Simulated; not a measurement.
CH4FNSi at 2 levels of theory: results, times and hardware

CH4FNSi has 8 atoms, and is taken here with a charge of +1 and with spin multiplicity 2. A run at the r²SCAN-D4/def2-SVP level (80 basis functions) needed 1.1 s, on 2 threads of an Intel Xeon 6975P-C (Granite Rapids).

Neighbour distances include: Si–F 1.57 Å, Si–N 1.72 Å, Si–C 2.17 Å, C–N 1.40 Å. Single points, computed with an electronic-structure code. Settings: unrestricted. Each one ran with 2 threads of an Intel Xeon 6975P-C (Granite Rapids).

Method     Basis                    Energy (hartree)  Wall time  Notes
r²SCAN-D4  def2-SVP (80 functions)  −483.93198        1.1 s      no search from other starts
HF         STO-3G (28 functions)    −476.85481        0.10 s

No cost ratio is given, since the runs differ in settings.

The r²SCAN-D4/def2-SVP run was launched with:
    dft run input.yaml --threads 2 --pin off --max-ram 4350MiB --events-out events.jsonl --progress --plain --runs-dir runs

Each time is the wall time of a single run on a host shared with other jobs, which makes it rough. The times of the program are those of a development build of December 2026. Unless noted, its times include a search for a lower state from other starts. The results hold for the settings shown, and need not be converged.
